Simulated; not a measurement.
# YbAuCu4 at 2 levels of theory: results, times and hardware

The system is a periodic cell of composition YbAuCu4. A run at the r²SCAN level (24 atoms, 3×3×3 k mesh) finished in 10 s, on 8 threads of an AMD EPYC 9R45 (Zen 5). Every run below took under a minute.

Cell: 24 atoms, space group F-43m, edges of 7.045 Å, angles of 90°, 14.57 Å³ per atom. Single point with forces, stress and fields on a grid, run with an electronic-structure code. Settings: plane waves to 500 eV with PAW; a 3×3×3 k mesh; no spin polarisation. r²SCAN took 10 s on 8 threads of an AMD EPYC 9R45 (Zen 5). Result: no gap, pressure 0.1 GPa.

Another cell: 24 atoms, space group F-43m, edges of 7.141 Å, angles of 90°, 15.17 Å³ per atom. Single point with forces, stress and fields on a grid, run with an electronic-structure code. Settings: plane waves to 420 eV with PAW; a 3×3×3 k mesh; no spin polarisation. PBE took 14 s on 8 threads of an Intel Xeon Platinum 8259CL (Cascade Lake). Result: no gap, pressure 0.0 GPa, largest force 0.006 eV/Å.

The r²SCAN run was launched with `dft run input.yaml --threads 8 --pin off --max-ram 14336MiB --backend cpu --events-out ev --progress --plain --runs-dir out`.

Times are wall-clock times, each measured once on a shared host, where other jobs can slow it. The times of the program are those of a development build of December 2026. Results belong to these settings; their convergence is not shown here.
